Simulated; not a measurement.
# The cost of calculations on Ba15SrO16

The system is a periodic cell of composition Ba15SrO16. A run at the HSE06 level (64 atoms, 1×1×1 k mesh) needed 29 s, on one NVIDIA GB300 GPU and 8 threads of an Arm Neoverse V2. Every run below took under a minute.

Cell: 64 atoms, edges of 10.935 Å, angles of 90°, 20.43 Å³ per atom. Single point with forces, populations and analysis of states, computed with an electronic-structure code. Settings: plane waves to 420 eV with PAW; a 1×1×1 k mesh; no spin polarisation. HSE06 took 29 s on one NVIDIA GB300 GPU and 8 threads of an Arm Neoverse V2. Result: gap 3.19 eV, largest force 0.035 eV/Å.

Starting cell: 64 atoms, space group P1, edges of 10.937 Å, angles of 90°, 20.44 Å³ per atom. Relaxation of the atoms and part of the cell, run with an electronic-structure code. Further output: populations. Settings: plane waves to 420 eV with PAW; a 1×1×1 shifted k mesh; no spin polarisation; symmetry off. PBEsol took 8.3 s on one NVIDIA GB300 GPU and 8 threads of an Arm Neoverse V2. Result: relaxed volume 20.43 Å³/atom, gap 2.55 eV.

The HSE06 run was launched with `dft run in.yaml --threads 8 --pin off --max-ram 118750MiB --runs-dir r --events-out ev --progress --plain --backend cuda --devices 0,`.

Times are wall-clock times, each measured once on a shared host, where other jobs can slow it. Other jobs may have used the GPU too. The times of the program are those of a development build of December 2026. Gaps are read on the k mesh, which can miss the band edges. Results belong to these settings; their convergence is not shown here.
